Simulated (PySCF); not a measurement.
# C5H5NSSi at 2 levels of theory: results, times and hardware

C5H5NSSi (SMILES C#Cc1sncc1[SiH3]) has 13 atoms, and is taken here as neutral and with spin multiplicity 1. A run at the PBE0/def2-SVP level (145 basis functions) took 7.7 s in PySCF, on 1 thread of an Arm Neoverse V1. Every run below took under a minute.

Neighbour distances include: N–S 1.63 Å, C–S 1.74 Å, Si–C 1.88 Å, C–N 1.31 Å. Single point, computed with PySCF 2.14.0 (with in-house routines). Settings: def2-SVP (145 functions); density fitting; continuum solvent, acetone. PBE0 took 7.7 s on 1 thread of an Arm Neoverse V1. Result: energy −934.93585 hartree, HOMO–LUMO gap 5.53 eV, dipole 2.61 D.

The geometry is the same as above. NMR calculation, computed with PySCF 2.14.0 (with in-house routines). Settings: pcSseg-1 (175 functions); density fitting; continuum solvent, acetone. KT2 took 16 s on 1 thread of an Arm Neoverse V1. Result: mean C shielding 64.8 ppm, mean H shielding 26.21 ppm, HOMO–LUMO gap 3.70 eV.

Each time is the wall time of a single run on a host shared with other jobs, which makes it rough. The results hold for the settings shown, and need not be converged.
